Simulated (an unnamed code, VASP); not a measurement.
# The cost of calculations on MgSi31

The system is a supercell of composition MgSi31 with a charge of −2 per cell. A run at the HSE06 level (32 atoms, 1×1×1 shifted k mesh) needed 4.8 min in VASP, with 1 MPI rank on an Intel Xeon Platinum 8375C (Ice Lake).

Cell: 32 atoms, edges of 9.474 Å, angles of 109.5°, 20.46 Å³ per atom. Single points with forces, computed with the unnamed code. Settings: a 1×1×1 shifted k mesh; no spin polarisation. Hardware for each run: one NVIDIA H100 GPU and 2 threads of an AMD EPYC 7R13 (Zen 3).

| Method | Basis | Gap (eV) | Largest force (eV/Å) |
| --- | --- | --- | --- |
| LDA | PAW (an earlier set), 420 eV | 1.11 | 0.020 |
| PBE | PAW (an earlier set), 550 eV | 1.19 | 0.002 |
| r²SCAN | PAW (an earlier set), 500 eV | 1.40 | 0.044 |

No ratio to PBE is drawn for r²SCAN, since the runs differ in settings.

The cell is the same as above. Single points with forces and stress, computed with VASP 6.6.1. Settings: plane waves to 400 eV with PAW (Mg, Si); a 1×1×1 shifted k mesh; no spin polarisation; symmetry off. Each run used 1 MPI rank on an Intel Xeon Platinum 8375C (Ice Lake).

| Method | Largest force (eV/Å) | Wall time | Notes |
| --- | --- | --- | --- |
| PBE | 0.004 | 94 s |  |
| HSE06 | 0.039 | 4.8 min | PRECFOCK = Fast |

At the same numerical settings on the same kind of machine, HSE06 took about 3.0 times as long as PBE. The time of HSE06 includes a first step with PBE, which took 82 s.

Each step of the HSE06 run was launched with `mpirun -np 1 vasp_std > vasp.out`.

Times are wall-clock times, each measured once on a host shared with other jobs, which makes it rough. The unnamed code was a development build of December 2026. Gaps lie between the cell's highest filled and lowest empty level on the k mesh. The 1×1×1 mesh is coarse, and a denser one would cost more. The results hold for the settings shown, and need not be converged.
